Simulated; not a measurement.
# CH5CaGa: results and run times by method

CH5CaGa has 8 atoms, and is taken here as neutral and with spin multiplicity 3, which need not be its ground state. A run at the CCSD(T)/def2-TZVP level (145 basis functions) finished in 2.7 min, on 2 threads of an Arm Neoverse V1. Every run below took under five minutes.

Neighbour distances include: Ca–Ga 2.81 Å, Ga–C 1.97 Å, Ga–H 1.67 Å, Ca–H 2.25 Å. Single points, computed with an electronic-structure code. Settings: unrestricted. Each run used 2 threads of an Arm Neoverse V1.
- PBE0 (def2-TZVPD, 172 functions; also forces): 11 s; energy −2643.04234 hartree, dipole 1.27 D
- CCSD(T) (def2-TZVP, 145 functions; 15 frozen orbitals): 2.7 min; energy −2641.43507 hartree, correlation energy −0.66079 hartree

No cost ratio is given, since the runs differ in settings.

The CCSD(T)/def2-TZVP run was launched with `dft run input.yaml --threads 2 --pin off --max-ram 4350MiB --events-out events.jsonl --progress --plain --runs-dir runs`.

Each time is the wall time of a single run on a shared host, where other jobs can slow it. The program was a development build of December 2026, and later builds may differ in speed. Unless noted, its times include a search for a lower state from other starts. The results hold for the settings shown, and need not be converged.
